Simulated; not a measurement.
# Timings for GaB10: PBE, RPA@PBE and more

GaB10 has 11 atoms, and is taken here with a charge of −1 and with spin multiplicity 1. A run at the RPA@PBE/def2-SVPD level (238 basis functions) took 16 s, on 4 threads of an Arm Neoverse V1, building on an earlier run. Every run below took under a minute.

Neighbour distances: Ga–B 2.01 to 2.32 Å, B–B 1.50 to 2.00 Å. Single points, computed with an electronic-structure code. Settings: no search from other starts; started from an earlier run. Hardware for each run: 4 threads of an Arm Neoverse V1.

| Method | Basis | Energy (hartree) | Correlation energy (hartree) | HOMO–LUMO gap (eV) | Wall time | Notes |
| --- | --- | --- | --- | --- | --- | --- |
| PBE-D4 | def2-TZVPD (424 functions) | −2172.58013 | – | 1.22 | 15 s | also forces |
| B97M-V | def2-TZVPD (424 functions) | −2173.00666 | – | 1.27 | 35 s |  |
| r²SCAN-D4 | def2-TZVPD (424 functions) | −2173.06734 | – | 1.33 | 17 s |  |
| HF | def2-TZVPD (424 functions) | −2169.80853 | – | 5.94 | 20 s |  |
| PBE0-D4 | def2-TZVPD (424 functions) | −2172.63395 | – | 2.42 | 32 s |  |
| B2PLYP | def2-TZVPD (424 functions) | −2172.60308 | – | – | 40 s | 19 frozen orbitals |
| MP2 | def2-SVPD (238 functions) | −2170.41028 | −1.10670 | – | 10 s | 19 frozen orbitals |
| RPA@PBE | def2-SVPD (238 functions) | −2170.91490 | −1.70318 | – | 16 s | 19 frozen orbitals |

No ratio to PBE-D4/def2-TZVPD is drawn for the higher levels, since the runs differ in settings.

The RPA@PBE/def2-SVPD run was launched with `dft run in.yaml --threads 4 --pin off --events-out ev --progress --plain --max-ram 4787MiB`.

Each time is the wall time of a single run on a host shared with other jobs, which makes it rough. The program was a development build of December 2026, and later builds may differ in speed. The results hold for the settings shown, and need not be converged.
